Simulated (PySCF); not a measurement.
# How long does PBE0 take for C8H9N?

C8H9N (SMILES CN=CC1=CC2C=CC12) has 18 atoms, and is taken here as neutral and with spin multiplicity 1. A TDDFT calculation at the PBE0/def2-SVPD level (252 basis functions) took 43 s in PySCF, on 1 thread of an Intel Xeon Platinum 8488C (Sapphire Rapids). Every run below took under a minute.

Neighbour distances: C–N 1.27 to 1.43 Å, C–C 1.33 to 1.56 Å, C–H 1.07 to 1.09 Å. NMR calculation with field gradients, computed with PySCF 2.14.0 (with in-house routines). Settings: pcSseg-1 (198 functions); density fitting; continuum solvent, water. CAM-B3LYP took 42 s on 1 thread of an Arm Neoverse V1. Result: mean C shielding 64.9 ppm, mean H shielding 26.32 ppm, HOMO–LUMO gap 7.86 eV.

Neighbour distances: C–N 1.27 to 1.43 Å, C–C 1.33 to 1.56 Å, C–H 1.07 to 1.09 Å. TDDFT calculation with polarisability and fields on a grid, run with PySCF 2.14.0 (with in-house routines). Settings: def2-SVPD (252 functions); density fitting. PBE0 (6 singlets and 2 triplets) took 43 s on 1 thread of an Intel Xeon Platinum 8488C (Sapphire Rapids). Result: lowest singlet excitation 3.73 eV, HOMO–LUMO gap 5.32 eV.

Each time is the wall time of a single run on a shared host, where other jobs can slow it. The results hold for the settings shown, and need not be converged.
